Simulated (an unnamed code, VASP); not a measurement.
# The cost of calculations on SnS2

The system is a sheet of composition SnS2.

Cell: 3 atoms, edges of 3.626, 3.626 and 18.957 Å, angles of 90°, 90° and 120°. Single points, computed with the unnamed code. Settings: no spin polarisation. Each run used 4 threads of an Intel Xeon 6975P-C (Granite Rapids).

| Method | Basis | k mesh | Gap (eV) | Largest force (eV/Å) | Wall time | Notes |
| --- | --- | --- | --- | --- | --- | --- |
| PBEsol | PAW (an earlier set), 420 eV | 12×12×1 | 1.53 | 0.031 | 1.6 s | also forces |
| r²SCAN | PAW (an earlier set), 500 eV | 12×12×1 | 1.95 | 0.012 | 3.4 s | also forces |
| HSE06 | PAW (an earlier set), 420 eV | 6×6×1 | 2.44 | – | 11 s |  |
| PBE0 | PAW (an earlier set), 420 eV | 6×6×1 | 3.14 | – | 12 s | also fields on a grid |

No ratio to PBEsol is drawn for r²SCAN, HSE06 or PBE0, since the runs differ in settings.

Another structure of this composition: 3 atoms, edges of 3.639, 3.639 and 18.934 Å, angles of 90°, 90° and 120°. Single points, computed with VASP 6.6.1. Settings: no spin polarisation.

| Method | Basis | k mesh | Gap (eV) | Lowest direct exciton (eV) | Largest force (eV/Å) | Notes |
| --- | --- | --- | --- | --- | --- | --- |
| AM05 | PAW (S, Sn_d), 400 eV | 5×5×1 | 1.81 | – | 0.071 | also forces |
| G₀W₀+BSE@PBE | PAW (S_GW, Sn_d_GW), 260 eV | 10×10×1 | 2.99 | 2.47 | – | 133 bands; screening to 80 eV; BSE over 1 filled and 1 empty bands; PRECFOCK = Fast in GW |

The 2.99 eV of G₀W₀+BSE@PBE is a quasiparticle gap; its starting point has 1.64 eV. The exciton of G₀W₀+BSE@PBE is to be compared with that run's direct quasiparticle gap of 3.30 eV.

Another structure of this composition, at the start: 3 atoms, edges of 3.680, 3.680 and 16.960 Å, angles of 90°, 90° and 120°. Relaxations of the atoms and part of the cell, run with the unnamed code. Settings: a 12×12×1 k mesh; no spin polarisation. Hardware for each run: 4 threads of an Intel Xeon 6975P-C (Granite Rapids).

| Method | Basis | Gap (eV) | Wall time |
| --- | --- | --- | --- |
| PBE | PAW (an earlier set), 420 eV | 1.57 | 7.2 s |
| r²SCAN+rVV10 | PAW (an earlier set), 500 eV | 1.96 | 37 s |

No ratio is drawn from the two times, since the runs differ in settings.

Each step of the G₀W₀+BSE@PBE run was launched with `mpirun -np 4 vasp_std > vasp.out`.

Each time is the wall time of a single run on a shared host, where other jobs can slow it. The times of the unnamed code are those of a development build of December 2026. Gaps are read on the k mesh, which can miss the band edges. The results hold for the settings shown, and need not be converged.
